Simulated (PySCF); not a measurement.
# The cost of calculations on C3H9Se

C3H9Se (SMILES C[Se+](C)C) has 13 atoms, and is taken here with a charge of +1 and with spin multiplicity 1. An NMR calculation at the B3LYP/pcSseg-2 level (297 basis functions) took 46 s in PySCF, on 1 thread of an Arm Neoverse V1. Every run below took under a minute.

Neighbour distances: C–Se 1.93 Å, C–H 1.10 Å. NMR calculations, run with PySCF 2.14.0 (with in-house routines). Settings: pcSseg-2 (297 functions); density fitting. Hardware for each run: 1 thread of an Arm Neoverse V1.

| Method | Mean C shielding (ppm) | Mean H shielding (ppm) | HOMO–LUMO gap (eV) | Wall time |
| --- | --- | --- | --- | --- |
| OPBE | 157.6 | 28.67 | 6.94 | 54 s |
| PBE | 151.0 | 28.64 | 6.82 | 52 s |
| B3LYP | 151.0 | 28.80 | 8.52 | 46 s |
| PBE0 | 157.4 | 28.69 | 8.99 | 43 s |
| mPW1PW91 | 156.7 | 28.73 | 9.00 | 46 s |

At the same numerical settings on the same kind of machine, PBE0 took about 0.80 times as long as OPBE. A ratio under one can come from fewer iterations or a quieter host.

Each time is the wall time of a single run on a shared host, where other jobs can slow it. Results belong to these settings; their convergence is not shown here.
